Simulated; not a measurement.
# The cost of calculations on C2H5N

C2H5N (SMILES [CH2]N[CH2-]) has 8 atoms, and is taken here with a charge of −1 and with spin multiplicity 2. A run at the r²SCAN-D4/def2-SVPD level (100 basis functions) needed 7.3 s, on 2 threads of an Intel Xeon at 2.5 GHz (Skylake/Cascade Lake).

Neighbour distances: C–N 1.43 Å, N–H 1.02 Å, C–H 1.10 to 1.11 Å. Single points, run with an electronic-structure code. Settings: unrestricted. Each run used 2 threads of an Intel Xeon at 2.5 GHz (Skylake/Cascade Lake).
- r²SCAN-D4 (def2-SVPD, 100 functions; no search from other starts): 7.3 s; energy −133.66955 hartree
- HF (STO-3G, 20 functions): 1.2 s; energy −131.10967 hartree

No ratio is drawn from the two times, since the runs differ in settings.

The r²SCAN-D4/def2-SVPD run was launched with `dft run input.yaml --threads 2 --pin off --max-ram 4350MiB --events-out events.jsonl --progress --plain --runs-dir runs`.

Times are wall-clock times, each measured once on a host shared with other jobs, which makes it rough. The times of the program are those of a development build of December 2026. Unless noted, its times include a search for a lower state from other starts. The results hold for the settings shown, and need not be converged.
